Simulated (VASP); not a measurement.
# What RPBE and r²SCAN cost for ScCu2Si2

The system is a crystal of composition ScCu2Si2. A run at the r²SCAN level (5 atoms, 11×11×11 k mesh) finished in 28 min in VASP, with 1 MPI rank on an AMD EPYC (Zen 5).

Cell: 5 atoms, space group I4/mmm, edges of 5.686 Å, angles of 140.9°, 140.9° and 56.4°, 14.49 Å³ per atom. Single points with forces and stress, run with VASP 6.6.1. Settings: plane waves to 520 eV with PAW (Cu, Sc_sv, Si); an 11×11×11 k mesh; no spin polarisation.

| Method | Gap (eV) | Pressure (GPa) | Largest force (eV/Å) | Wall time | Hardware | Notes |
| --- | --- | --- | --- | --- | --- | --- |
| RPBE | none | 6.0 | 0.249 | 12 min | 4 MPI ranks, AMD EPYC 7R13 (Zen 3) | symmetry off; also field gradients |
| r²SCAN | none | 0.3 | 0.016 | 28 min | 1 MPI rank, AMD EPYC (Zen 5) |  |

No cost ratio is given, since the runs differ in hardware and settings. The time of r²SCAN includes a first step with PBE, which took 7.7 min.

Each step of the r²SCAN run was launched with `mpirun -np 1 vasp_std > vasp.out`.

Times are wall-clock times, each measured once on a shared host, where other jobs can slow it. The results hold for the settings shown, and need not be converged.
